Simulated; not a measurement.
# C16H10O4: results and run times by method

C16H10O4 has 30 atoms, and is taken here with a charge of −1 and with spin multiplicity 2. A run at the PBE0-D4/def2-TZVP level (680 basis functions) finished in 17 s, on one NVIDIA H100 GPU and 2 threads of an AMD EPYC 7R13 (Zen 3). Every run below took under a minute.

Neighbour distances: C–O 1.36 Å, C–C 1.37 to 1.43 Å, C–H 1.09 Å. Single points, run with an electronic-structure code. Settings: def2-TZVP (680 functions); unrestricted; no search from other starts; density fitting. Each run used one NVIDIA H100 GPU and 2 threads of an AMD EPYC 7R13 (Zen 3).
- PBE-D4 (started from an earlier run): 10 s; energy −915.88213 hartree
- PBE0-D4: 17 s; energy −915.89929 hartree

No ratio is drawn from the two times, since the runs differ in settings. The highest filled level lies above zero in at least one run, where the extra charge is then held only by the finite basis.

The PBE0-D4 run was launched with `dft run in.yaml --threads 2 --pin off --events-out ev --progress --plain --max-ram 32768MiB --backend cuda --devices 0, --max-vram 18GiB`.

Each time is the wall time of a single run on a shared host, where other jobs can slow it. Other jobs may have used the GPU too. The times of the program are those of a development build of December 2026. Results belong to these settings; their convergence is not shown here.
